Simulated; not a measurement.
# The cost of calculations on Si3H5Br

Si3H5Br (SMILES [SiH3][SiH2][Si]Br) has 9 atoms, and is taken here as neutral and with spin multiplicity 1. A run at the CCSD(T)/def2-SVP level (111 basis functions) took 7.5 s, on 2 threads of an Arm Neoverse V2. Every run below took under a minute.

Neighbour distances: Si–Br 2.27 Å, Si–Si 2.35 to 2.41 Å, Si–H 1.49 to 1.50 Å. Single points, run with an electronic-structure code. Hardware for each run: 2 threads of an Arm Neoverse V2.

| Method | Basis | Energy (hartree) | Correlation energy (hartree) | HOMO–LUMO gap (eV) | Dipole (D) | Wall time | Notes |
| --- | --- | --- | --- | --- | --- | --- | --- |
| PBE0 | def2-TZVPD (231 functions) | −3444.99063 | – | 3.13 | 0.90 | 9.9 s | also forces |
| MP2 | def2-TZVPP (244 functions) | −3442.77092 | −0.62507 | – | – | 6.3 s | 24 frozen orbitals |
| CCSD(T) | def2-SVP (111 functions) | −3442.10967 | −0.58574 | – | – | 7.5 s | 24 frozen orbitals |

No ratio to PBE0/def2-TZVPD is drawn for MP2/def2-TZVPP or CCSD(T)/def2-SVP, since the runs differ in settings.

Another geometry was used too. Neighbour distances: Si–Br 2.31 Å, Si–Si 2.31 to 2.32 Å, Si–H 1.46 to 1.48 Å. Single point, computed with an electronic-structure code. Settings: def2-SVP (111 functions); no search from other starts. r²SCAN-D4 took 1.6 s on 2 threads of an Arm Neoverse V2. Result: energy −3444.94614 hartree.

The CCSD(T)/def2-SVP run was launched with `dft run input.yaml --threads 2 --pin off --max-ram 4350MiB --events-out events.jsonl --progress --plain --runs-dir runs`.

Each time is the wall time of a single run on a host shared with other jobs, which makes it rough. The program was a development build of December 2026, and later builds may differ in speed. Unless noted, its times include a search for a lower state from other starts. Results belong to these settings; their convergence is not shown here.
